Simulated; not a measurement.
# What r²SCAN and CCSD(T) cost for C5H5ClO2

C5H5ClO2 (SMILES CC1=C(Cl)CC(=O)O1) has 13 atoms, and is taken here as neutral and with spin multiplicity 1. A run at the CCSD(T)/def2-SVP level (141 basis functions) needed 9.6 s, on 4 threads of an AMD EPYC 9R45 (Zen 5). Every run below took under ten seconds.

Neighbour distances: C–Cl 1.73 Å, C–O 1.19 to 1.39 Å, C–C 1.34 to 1.53 Å, C–H 1.10 Å. Single points, run with an electronic-structure code. Hardware for each run: 4 threads of an AMD EPYC 9R45 (Zen 5).

| Method | Basis | Energy (hartree) | Correlation energy (hartree) | Wall time | Notes |
| --- | --- | --- | --- | --- | --- |
| MP2 | def2-TZVPP (329 functions) | −803.06057 | −1.44435 | 3.6 s | 12 frozen orbitals |
| CCSD(T) | def2-SVP (141 functions) | −802.30473 | −1.24389 | 9.6 s | 12 frozen orbitals |

No ratio is drawn from the two times, since the runs differ in settings.

Another geometry was used too. Neighbour distances: C–Cl 1.71 Å, C–O 1.19 to 1.38 Å, C–C 1.34 to 1.52 Å, C–H 1.09 Å. Single point, run with an electronic-structure code. Settings: def2-SVP (141 functions); no search from other starts. r²SCAN-D4 took 0.70 s on 4 threads of an AMD EPYC 9R45 (Zen 5). Result: energy −803.57369 hartree.

The CCSD(T)/def2-SVP run was launched with `dft run input.yaml --threads 4 --pin off --max-ram 7830MiB --events-out events.jsonl --progress --plain --runs-dir runs`.

Times are wall-clock times, each measured once on a shared host, where other jobs can slow it. The times of the program are those of a development build of December 2026. Unless noted, its times include a search for a lower state from other starts. Results belong to these settings; their convergence is not shown here.
